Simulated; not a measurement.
# GeSi15: results and run times by method

The system is a periodic cell of composition GeSi15. A run at the HSE06 level (64 atoms, 1×1×1 k mesh) finished in 22 s, on one NVIDIA GB300 GPU and 8 threads of an Arm Neoverse V2.

Cell: 64 atoms, edges of 10.894 Å, angles of 90°, 20.20 Å³ per atom. Single point with forces, populations and analysis of states, run with an electronic-structure code. Settings: plane waves to 420 eV with PAW; a 1×1×1 k mesh; no spin polarisation. HSE06 took 22 s on one NVIDIA GB300 GPU and 8 threads of an Arm Neoverse V2. Result: gap 1.17 eV, largest force 0.072 eV/Å.

Starting cell: 64 atoms, space group P1, edges of 10.895 Å, angles of 90°, 20.21 Å³ per atom. Relaxation of the atoms and part of the cell, run with an electronic-structure code. Further output: populations. Settings: plane waves to 420 eV with PAW; a 1×1×1 shifted k mesh; no spin polarisation; symmetry off. PBEsol took 8.3 s on one NVIDIA GB300 GPU and 8 threads of an Arm Neoverse V2. Result: relaxed volume 20.20 Å³/atom, gap 1.02 eV.

The HSE06 run was launched with `dft run in.yaml --threads 8 --pin off --max-ram 76000MiB --runs-dir r --events-out ev --progress --plain --backend cuda --devices 0,`.

Each time is the wall time of a single run on a host shared with other jobs, which makes it rough. Other jobs may have used the GPU too. The times of the program are those of a development build of December 2026. Gaps are read on the k mesh, which can miss the band edges. The results hold for the settings shown, and need not be converged.
